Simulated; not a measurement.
# GeSiH8 at 12 levels of theory: results, times and hardware

GeSiH8 has 10 atoms, and is taken here as neutral and with spin multiplicity 1. A run at the CCSD(T)/def2-TZVPP level (202 basis functions) took 46 s, on 4 threads of an AMD EPYC. Every run below took under a minute.

Neighbour distances: Ge–Si 2.20 Å, Ge–H 1.53 Å, Si–H 1.48 Å, H–H 0.75 Å. No bond of normal length joins GeSiH4, H2 and H2, which come within 2.88 Å. The geometry need not be a minimum. Single points, run with an electronic-structure code. Hardware for each run: 4 threads of an AMD EPYC.

| Method | Basis | Energy (hartree) | Correlation energy (hartree) | HOMO–LUMO gap (eV) | Wall time | Notes |
| --- | --- | --- | --- | --- | --- | --- |
| BLYP-D4 | def2-TZVPP (202 functions) | −2371.24895 | – | – | 1.9 s |  |
| PBE-D4 | def2-TZVPP (202 functions) | −2370.71772 | – | – | 1.7 s |  |
| B97M-V | def2-TZVPP (202 functions) | −2370.73505 | – | – | 5.5 s |  |
| r²SCAN-D4 | def2-TZVPP (202 functions) | −2371.15477 | – | – | 2.9 s |  |
| HF | STO-3G (35 functions) | −2341.81951 | – | – | 0.25 s |  |
| B3LYP-D4 | def2-TZVPP (202 functions) | −2371.29054 | – | – | 2.4 s |  |
| PBE0-D4 | def2-TZVPP (202 functions) | −2370.80245 | – | 3.90 | 2.6 s |  |
| ωB97M-V | def2-TZVPP (202 functions) | −2371.01595 | – | – | 5.5 s |  |
| PBE-QIDH | def2-TZVPP (202 functions) | −2370.38253 | – | – | 3.3 s | 14 frozen orbitals |
| MP2 | def2-QZVPP (399 functions) | −2369.60824 | −0.72315 | – | 17 s | 14 frozen orbitals |
| RPA@PBE | def2-TZVPP (202 functions) | −2369.60953 | −0.82266 | – | 3.2 s | 14 frozen orbitals |
| CCSD(T) | def2-TZVPP (202 functions) | −2369.34467 | −0.51145 | – | 46 s | 14 frozen orbitals |

On like hardware and at like settings, PBE-QIDH/def2-TZVPP took about 2.0 times as long as PBE-D4/def2-TZVPP, RPA@PBE/def2-TZVPP about 1.9 times and CCSD(T)/def2-TZVPP about 27 times. No ratio to PBE-D4/def2-TZVPP is drawn for MP2/def2-QZVPP, since the runs differ in settings.

The CCSD(T)/def2-TZVPP run was launched with `dft run in.yaml --threads 4 --pin off --events-out ev --progress --plain --max-ram 9574MiB`.

Times are wall-clock times, each measured once on a shared host, where other jobs can slow it. The times of the program are those of a development build of December 2026. Unless noted, its times include a search for a lower state from other starts. The results hold for the settings shown, and need not be converged.
